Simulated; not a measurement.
# Al4: results and run times by method

Al4 has 4 atoms, and is taken here with a charge of +1 and with spin multiplicity 4, which need not be its ground state. A run at the CCSD(T)/def2-TZVPP level (168 basis functions) took 17 s, on 4 threads of an Arm Neoverse V2, building on an earlier run. Every run below took under a minute.

Neighbour distances: Al–Al 2.70 Å. Single points, run with an electronic-structure code. Settings: unrestricted; no search from other starts; started from an earlier run. Each one ran with 4 threads of an Arm Neoverse V2.

| Method | Basis | Energy (hartree) | Correlation energy (hartree) | Wall time | Notes |
| --- | --- | --- | --- | --- | --- |
| LDA | def2-TZVP (148 functions) | −965.25863 | – | 0.80 s |  |
| PBE-D4 | def2-TZVP (148 functions) | −968.91645 | – | 1.7 s |  |
| r²SCAN-D4 | def2-TZVP (148 functions) | −969.31880 | – | 9.5 s |  |
| BHLYP-D4 | def2-TZVP (148 functions) | −969.43281 | – | 5.0 s |  |
| PBE0-D4 | def2-TZVP (148 functions) | −968.98598 | – | 2.8 s |  |
| ωB97M-V | def2-TZVP (148 functions) | −969.36121 | – | 7.5 s |  |
| B2PLYP | def2-TZVP (148 functions) | −968.95798 | – | 4.3 s | 20 frozen orbitals |
| MP2 | def2-TZVP (148 functions) | −967.60407 | −0.20778 | 3.6 s | 20 frozen orbitals |
| RPA@PBE | def2-TZVP (148 functions) | −967.80450 | −0.45682 | 2.4 s | 20 frozen orbitals |
| CCSD(T) | def2-TZVPP (168 functions) | −967.67178 | −0.27536 | 17 s | 20 frozen orbitals |

No ratio to PBE-D4/def2-TZVP is drawn for the higher levels, because of different settings or a start from an earlier run. ⟨S²⟩ of the unrestricted determinant reaches 4.37, against 3.75 for a pure spin state. The T1 diagnostic reaches 0.082, so coupled cluster is less dependable here than usual.

The CCSD(T)/def2-TZVPP run was launched with `dft run in.yaml --threads 4 --pin off --events-out ev --progress --plain --max-ram 3916MiB`.

Each time is the wall time of a single run on a shared host, where other jobs can slow it. The program was a development build of December 2026, and later builds may differ in speed. The results hold for the settings shown, and need not be converged.
